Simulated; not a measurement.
Timings for AlGeSiH4: HF and r²SCAN

AlGeSiH4 (SMILES [AlH2][SiH]=[GeH]) has 7 atoms, and is taken here as neutral and with spin multiplicity 2. A run at the r²SCAN-D4/def2-SVP level (88 basis functions) finished in 3.6 s, on 2 threads of an Arm Neoverse V2. Every run below took under ten seconds.

Neighbour distances include: Ge–Si 2.36 Å, Al–Si 2.42 Å, Ge–H 1.62 Å, Si–H 1.52 Å. Single points, run with an electronic-structure code. Settings: unrestricted. Hardware for each run: 2 threads of an Arm Neoverse V2.

Method     Basis                    Energy (hartree)  Wall time  Notes
r²SCAN-D4  def2-SVP (88 functions)  −2610.75111       3.6 s      no search from other starts
HF         STO-3G (40 functions)    −2578.56639       0.64 s

No cost ratio is given, since the runs differ in settings.

The r²SCAN-D4/def2-SVP run was launched with:
    dft run input.yaml --threads 2 --pin off --max-ram 4350MiB --events-out events.jsonl --progress --plain --runs-dir runs

Times are wall-clock times, each measured once on a host shared with other jobs, which makes it rough. The program was a development build of December 2026, and later builds may differ in speed. Unless noted, its times include a search for a lower state from other starts. Results belong to these settings; their convergence is not shown here.
